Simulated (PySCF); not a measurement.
# Timings for C3H8OSeSi: LC-ωPBE and PBE0

C3H8OSeSi (SMILES CC[Se][SiH2]C=O) has 14 atoms, and is taken here as neutral and with spin multiplicity 1. An NMR calculation at the PBE0/pcSseg-1 level (173 basis functions) finished in 98 s in PySCF, on 1 thread of an Intel Xeon at 2.5 GHz.

Neighbour distances include: Si–Se 2.20 Å, C–Se 1.96 Å, Si–C 1.89 Å, C–O 1.24 Å. NMR calculation, run with PySCF 2.14.0 (with in-house routines). Settings: pcSseg-1 (173 functions); density fitting. LC-ωPBE took 1.7 min on 1 thread of an Intel Xeon at 2.5 GHz. Result: mean C shielding 76.3 ppm, mean H shielding 27.86 ppm, HOMO–LUMO gap 9.90 eV.

Another geometry was used too. Neighbour distances include: Si–Se 2.27 Å, C–Se 1.98 Å, Si–C 1.92 Å, C–O 1.20 Å. NMR calculation with field gradients, computed with PySCF 2.14.0 (with in-house routines). Settings: pcSseg-1 (173 functions); density fitting; continuum solvent, dichloromethane. PBE0 took 98 s on 1 thread of an Intel Xeon at 2.5 GHz. Result: mean C shielding 87.2 ppm, mean H shielding 27.65 ppm, HOMO–LUMO gap 5.13 eV.

A busy host probably lengthened the run of PBE0.

Each time is the wall time of a single run on a host shared with other jobs, which makes it rough. Results belong to these settings; their convergence is not shown here.
